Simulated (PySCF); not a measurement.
# C9H8O4: results and run times by method

C9H8O4 (SMILES C=Cc1c(C(=O)OC)occc1=O) has 21 atoms, and is taken here as neutral and with spin multiplicity 1. An NMR calculation at the PBE0/6-31G* level (198 basis functions) finished in 38 s in PySCF, on 1 thread of an Intel Xeon 6975P-C (Granite Rapids). Every run below took under a minute.

Neighbour distances: C–O 1.20 to 1.42 Å, C–C 1.32 to 1.50 Å, C–H 1.08 to 1.09 Å. NMR calculation, run with PySCF 2.14.0 (with in-house routines). Settings: 6-31G* (198 functions); density fitting. PBE0 took 38 s on 1 thread of an Intel Xeon 6975P-C (Granite Rapids). Result: mean C shielding 67.9 ppm, mean H shielding 26.93 ppm, HOMO–LUMO gap 5.07 eV.

Another geometry was used too. Neighbour distances: C–O 1.20 to 1.43 Å, C–C 1.33 to 1.50 Å, C–H 1.08 to 1.09 Å. NMR calculation, run with PySCF 2.14.0 (with in-house routines). Settings: 6-31G* (198 functions); density fitting. HCTH407 took 56 s on 1 thread of an Intel Xeon 6975P-C (Granite Rapids). Result: mean C shielding 68.2 ppm, mean H shielding 26.83 ppm, HOMO–LUMO gap 2.63 eV.

Each time is the wall time of a single run on a host shared with other jobs, which makes it rough. Results belong to these settings; their convergence is not shown here.
